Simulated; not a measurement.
# The cost of calculations on C2H5NO

C2H5NO (SMILES NC1CO1) has 9 atoms, and is taken here as neutral and with spin multiplicity 1. A run at the CCSD(T)/def2-TZVPP level (194 basis functions) finished in 69 s, on 2 threads of an Arm Neoverse V1. Every run below took under five minutes.

Neighbour distances include: C–O 1.42 to 1.43 Å, C–N 1.41 Å, C–C 1.45 Å, N–H 1.01 Å. Single points, computed with an electronic-structure code. Each run used 2 threads of an Arm Neoverse V1.

| Method | Basis | Energy (hartree) | Correlation energy (hartree) | HOMO–LUMO gap (eV) | Dipole (D) | Wall time | Notes |
| --- | --- | --- | --- | --- | --- | --- | --- |
| LDA | def2-TZVPP (194 functions) | −207.52273 | – | 6.24 | – | 1.2 s |  |
| revPBE-D4 | def2-TZVPP (194 functions) | −209.19591 | – | 6.17 | – | 1.9 s |  |
| B97M-V | def2-TZVPP (194 functions) | −209.20684 | – | 6.88 | – | 8.5 s |  |
| r²SCAN-D4 | def2-TZVPP (194 functions) | −209.12375 | – | 7.35 | 0.97 | 4.5 s | also forces |
| HSE06-D4 | def2-TZVPP (194 functions) | −208.99418 | – | 7.77 | – | 2.8 s |  |
| LC-ωPBE | def2-TZVPP (194 functions) | −209.11418 | – | 13.43 | – | 2.4 s |  |
| PBE0-D4 | def2-TZVPP (194 functions) | −209.00528 | – | 8.55 | – | 2.6 s |  |
| PBE-QIDH | def2-TZVPP (194 functions) | −208.96919 | – | – | – | 4.6 s | 4 frozen orbitals |
| MP2 | def2-QZVPP (378 functions) | −208.84134 | −0.83774 | – | – | 19 s | 4 frozen orbitals |
| RPA@PBE | def2-TZVPP (194 functions) | −209.18851 | −1.23707 | – | – | 4.6 s | 4 frozen orbitals |
| CCSD(T) | def2-TZVPP (194 functions) | −208.83038 | −0.83667 | – | – | 69 s | 4 frozen orbitals |

At the same numerical settings on the same kind of machine, PBE-QIDH/def2-TZVPP took about 3.8 times as long as LDA/def2-TZVPP, RPA@PBE/def2-TZVPP about 3.8 times and CCSD(T)/def2-TZVPP about 57 times. No ratio to LDA/def2-TZVPP is drawn for r²SCAN-D4/def2-TZVPP or MP2/def2-QZVPP, since the runs differ in settings.

The CCSD(T)/def2-TZVPP run was launched with `dft run in.yaml --threads 2 --pin off --events-out ev --progress --plain --max-ram 4352MiB`.

Times are wall-clock times, each measured once on a host shared with other jobs, which makes it rough. The times of the program are those of a development build of December 2026. Unless noted, its times include a search for a lower state from other starts. The results hold for the settings shown, and need not be converged.
